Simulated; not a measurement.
# The cost of calculations on Li3ZrN2

The system is a crystal of composition Li3ZrN2. A run at the r²SCAN level (6 atoms, 12×12×4 k mesh) needed 29 s, on 1 thread of an Intel Xeon at 2.7 GHz. Every run below took under five minutes.

Cell: 6 atoms, space group P-6m2, edges of 3.181, 3.181 and 9.968 Å, angles of 90°, 90° and 120°, 14.56 Å³ per atom. Single points with forces and stress, computed with an electronic-structure code. Settings: a 12×12×4 k mesh; no spin polarisation. Hardware for each run: 1 thread of an Intel Xeon at 2.7 GHz.
- PBE (plane waves to 420 eV with PAW; also bands on a path, DOS, Bader charges, populations and fields on a grid): 1.9 min; no gap, pressure 0.0 GPa, largest force 0.000 eV/Å
- r²SCAN (plane waves to 500 eV with PAW): 29 s; no gap, pressure −0.7 GPa, largest force 0.113 eV/Å

No ratio is drawn from the two times, since the runs differ in settings.

The r²SCAN run was launched with `dft run input.yaml --threads 1 --pin off --max-ram 2560MiB --backend cpu --events-out ev --progress --plain --runs-dir out`.

Each time is the wall time of a single run on a host shared with other jobs, which makes it rough. The times of the program are those of a development build of December 2026. Results belong to these settings; their convergence is not shown here.
